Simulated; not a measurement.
# Sn8SeS7 at 3 levels of theory: results, times and hardware

The system is a crystal of composition Sn8SeS7. A run at the HSE06 level (16 atoms, 2×2×4 k mesh) finished in 3.7 min, on 4 threads of an Intel Xeon Platinum 8488C (Sapphire Rapids). Every run below took under five minutes.

Cell: 16 atoms, space group Pm, edges of 11.142, 8.012 and 4.253 Å, angles of 90°, 90.1° and 90°, 23.73 Å³ per atom. Single points with bands on a path, computed with an electronic-structure code. Settings: no spin polarisation. Each one ran with 4 threads of an Intel Xeon Platinum 8488C (Sapphire Rapids).

| Method | Basis | k mesh | Gap (eV) | Pressure (GPa) | Largest force (eV/Å) | Wall time | Notes |
| --- | --- | --- | --- | --- | --- | --- | --- |
| PBEsol | PAW, 420 eV | 2×2×4 | 0.69 | 0.1 | 0.051 | 10 s | also forces and stress |
| r²SCAN | PAW, 500 eV | 4×4×6 | 0.83 | 2.1 | 0.177 | 62 s | also forces and stress |
| HSE06 | PAW, 420 eV | 2×2×4 | 1.08 | – | – | 3.7 min | also fields on a grid |

No ratio to PBEsol is drawn for r²SCAN or HSE06, since the runs differ in settings. From PBEsol to HSE06 the gap goes from 0.69 to 1.08 eV.

The HSE06 run was launched with `dft run input.yaml --threads 4 --pin off --max-ram 10240MiB --backend cpu --events-out ev --progress --plain --runs-dir out`.

Times are wall-clock times, each measured once on a host shared with other jobs, which makes it rough. The times of the program are those of a development build of December 2026. Gaps are read on the k mesh, which can miss the band edges. Results belong to these settings; their convergence is not shown here.
